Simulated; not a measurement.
How long does CCSD(T) take for C3H10HfO3S?

C3H10HfO3S has 18 atoms, and is taken here as neutral and with spin multiplicity 1. A run at the CCSD(T)/def2-SVP level (173 basis functions) finished in 97 s, on 8 threads of an Arm Neoverse V2. Every run below took under five minutes.

Neighbour distances include: Hf–S 2.48 Å, Hf–O 1.92 Å, C–O 1.38 Å, S–H 1.35 Å. Single points, run with an electronic-structure code. Settings: core potential. Hardware for each run: 8 threads of an Arm Neoverse V2.

Method     Basis                     Energy (hartree)  Dipole (D)  Wall time  Notes
LDA        def2-TZVPP                −788.37792        3.12        3.0 s      also forces
PBE-D4     def2-TZVPP                −792.06220        3.05        4.3 s      also forces
B97M-V     def2-TZVPP                −792.44769        3.01        19 s       also forces
r²SCAN-D4  def2-TZVPP                −792.42365        3.12        8.7 s      also forces
B3LYP-D4   def2-TZVPP                −792.67714        3.09        9.4 s      also forces
PBE0-D4    def2-TZVPP                −792.07510        3.09        9.5 s      also forces
ωB97M-V    def2-TZVPP                −792.36777        3.13        21 s       also forces
B2PLYP     def2-TZVPP                −792.12364        –           13 s
MP2        def2-TZVPP                −791.15726        –           9.5 s
CCSD(T)    def2-SVP (173 functions)  −790.30695        –           97 s

With matching settings and hardware, r²SCAN-D4/def2-TZVPP took about 2.0 times as long as PBE-D4/def2-TZVPP, and ωB97M-V/def2-TZVPP about 4.8 times. No ratio to PBE-D4/def2-TZVPP is drawn for B2PLYP/def2-TZVPP, MP2/def2-TZVPP or CCSD(T)/def2-SVP, since the runs differ in settings.

The CCSD(T)/def2-SVP run was launched with:
    dft run input.yaml --threads 8 --pin off --max-ram 18432MiB --backend cpu --events-out ev --progress --plain --runs-dir out

Each time is the wall time of a single run on a shared host, where other jobs can slow it. The program was a development build of December 2026, and later builds may differ in speed. Unless noted, its times include a search for a lower state from other starts. The results hold for the settings shown, and need not be converged.
